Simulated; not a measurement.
# Timings for NaBH2O2: HF and r²SCAN

NaBH2O2 has 6 atoms, and is taken here as neutral and with spin multiplicity 1. A run at the r²SCAN-D4/def2-SVP level (67 basis functions) needed 2.9 s, on 1 thread of an Intel Xeon at 2.5 GHz (Skylake/Cascade Lake).

Neighbour distances include: Na–O 2.19 Å, Na–B 2.58 Å, B–O 1.20 to 1.29 Å, Na–H 1.60 Å. Single points, computed with an electronic-structure code. Each one ran with 1 thread of an Intel Xeon at 2.5 GHz (Skylake/Cascade Lake).
- r²SCAN-D4 (def2-SVP, 67 functions; no search from other starts): 2.9 s; energy −338.53699 hartree
- HF (STO-3G, 26 functions): 0.39 s; energy −333.05796 hartree

No ratio is drawn from the two times, since the runs differ in settings.

The r²SCAN-D4/def2-SVP run was launched with `dft run input.yaml --threads 1 --pin off --max-ram 2610MiB --events-out events.jsonl --progress --plain --runs-dir runs`.

Times are wall-clock times, each measured once on a host shared with other jobs, which makes it rough. The times of the program are those of a development build of December 2026. Unless noted, its times include a search for a lower state from other starts. The results hold for the settings shown, and need not be converged.
